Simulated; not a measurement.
# Timings for Li4H4: PBE, CCSD(T) and more

Li4H4 has 8 atoms, and is taken here as neutral and with spin multiplicity 1. A run at the CCSD(T)/def2-TZVPP level (132 basis functions) took 5.5 s, on 2 threads of an Arm Neoverse V2, building on an earlier run.

Neighbour distances: Li–Li 2.43 to 2.77 Å, Li–H 1.70 to 1.98 Å. Single points, run with an electronic-structure code. Settings: no search from other starts; started from an earlier run. Each run used 2 threads of an Arm Neoverse V2.
- PBE-D4 (def2-TZVP, 80 functions; also forces): 0.75 s; energy −32.37967 hartree, HOMO–LUMO gap 3.43 eV, dipole 3.96 D
- r²SCAN-D4 (def2-TZVP, 80 functions): 1.1 s; energy −32.45961 hartree, HOMO–LUMO gap 4.37 eV
- B3LYP-D4 (def2-TZVP, 80 functions): 0.65 s; energy −32.54415 hartree, HOMO–LUMO gap 4.75 eV
- BHLYP-D4 (def2-TZVP, 80 functions): 0.70 s; energy −32.48717 hartree, HOMO–LUMO gap 6.63 eV
- PBE0-D4 (def2-TZVP, 80 functions): 0.60 s; energy −32.40288 hartree, HOMO–LUMO gap 5.14 eV
- CCSD(T) (def2-TZVPP, 132 functions; no frozen orbitals): 5.5 s; energy −32.42343 hartree, correlation energy −0.29215 hartree

No ratio to PBE-D4/def2-TZVP is drawn for the higher levels, since the runs differ in settings.

The CCSD(T)/def2-TZVPP run was launched with `dft run in.yaml --threads 2 --pin off --events-out ev --progress --plain --max-ram 4352MiB`.

Times are wall-clock times, each measured once on a host shared with other jobs, which makes it rough. The times of the program are those of a development build of December 2026. The results hold for the settings shown, and need not be converged.
